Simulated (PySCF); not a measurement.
# Timings for Si3PH9O: PBE, B3LYP and more

Si3PH9O (SMILES O[SiH2][SiH2]P[SiH3]) has 14 atoms, and is taken here as neutral and with spin multiplicity 1. An NMR calculation at the B3LYP/pcSseg-1 level (158 basis functions) took 25 s in PySCF, on 1 thread of an Arm Neoverse N1. Every run below took under a minute.

Neighbour distances include: Si–P 2.26 to 2.27 Å, Si–Si 2.34 Å, Si–O 1.67 Å, P–H 1.43 Å. NMR calculations, computed with PySCF 2.14.0 (with in-house routines). Settings: pcSseg-1 (158 functions); density fitting.
- KT3: 32 s on 1 thread of an Arm Neoverse N1; mean H shielding 27.82 ppm, HOMO–LUMO gap 4.96 eV
- PBE: 31 s on 1 thread of an Arm Neoverse N1; mean H shielding 27.50 ppm, HOMO–LUMO gap 4.88 eV
- B3LYP: 25 s on 1 thread of an Arm Neoverse N1; mean H shielding 27.87 ppm, HOMO–LUMO gap 6.39 eV
- PBE0: 18 s on 1 thread of an Arm Neoverse V1; mean H shielding 27.68 ppm, HOMO–LUMO gap 6.78 eV

With matching settings and hardware, B3LYP took about 0.80 times as long as PBE. A ratio under one can come from fewer iterations or a quieter host. No ratio to PBE is drawn for PBE0, since the runs differ in hardware.

Times are wall-clock times, each measured once on a host shared with other jobs, which makes it rough. The results hold for the settings shown, and need not be converged.
